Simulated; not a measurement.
Timings for C3H6BN: LDA, CCSD(T) and more

C3H6BN (SMILES NBC1C=C1) has 11 atoms, and is taken here as neutral and with spin multiplicity 1. A run at the CCSD(T)/def2-TZVPP level (239 basis functions) needed 8.5 min, on 2 threads of an Arm Neoverse V1.

Neighbour distances include: B–N 1.39 Å, C–C 1.28 to 1.52 Å, B–C 1.55 Å, N–H 1.00 to 1.01 Å. Single points, computed with an electronic-structure code. Each one ran with 2 threads of an Arm Neoverse V1.

Method      Basis                       Energy (hartree)  Correlation energy (hartree)  HOMO–LUMO gap (eV)  Dipole (D)  Wall time  Notes
LDA         def2-TZVPP (239 functions)  −195.71942        –                             4.41                –           1.8 s
BLYP-D4     def2-TZVPP (239 functions)  −197.48162        –                             4.55                –           3.4 s
B97M-V      def2-TZVPP (239 functions)  −197.55897        –                             5.06                –           13 s
r²SCAN-D4   def2-TZVPP (239 functions)  −197.43137        –                             4.97                1.05        7.0 s      also forces
HSE06-D4    def2-TZVPP (239 functions)  −197.30118        –                             5.93                –           4.1 s
PBE0-D4     def2-TZVPP (239 functions)  −197.31347        –                             6.72                –           3.8 s
r²SCAN0-D4  def2-TZVPP (239 functions)  −197.41174        –                             6.98                –           6.5 s
B2PLYP      def2-TZVPP (239 functions)  −197.37462        –                             –                   –           8.0 s      5 frozen orbitals
MP2         def2-QZVPP (465 functions)  −197.10341        −0.84307                      –                   –           34 s       5 frozen orbitals
RPA@PBE     def2-TZVPP (239 functions)  −197.50008        −1.29224                      –                   –           8.0 s      5 frozen orbitals
CCSD(T)     def2-TZVPP (239 functions)  −197.11360        −0.86226                      –                   –           8.5 min    5 frozen orbitals

On like hardware and at like settings, B2PLYP/def2-TZVPP took about 4.6 times as long as LDA/def2-TZVPP, RPA@PBE/def2-TZVPP about 4.6 times and CCSD(T)/def2-TZVPP about 290 times. No ratio to LDA/def2-TZVPP is drawn for r²SCAN-D4/def2-TZVPP or MP2/def2-QZVPP, since the runs differ in settings.

The CCSD(T)/def2-TZVPP run was launched with:
    dft run in.yaml --threads 2 --pin off --events-out ev --progress --plain --max-ram 4352MiB

Each time is the wall time of a single run on a shared host, where other jobs can slow it. The program was a development build of December 2026, and later builds may differ in speed. Unless noted, its times include a search for a lower state from other starts. The results hold for the settings shown, and need not be converged.
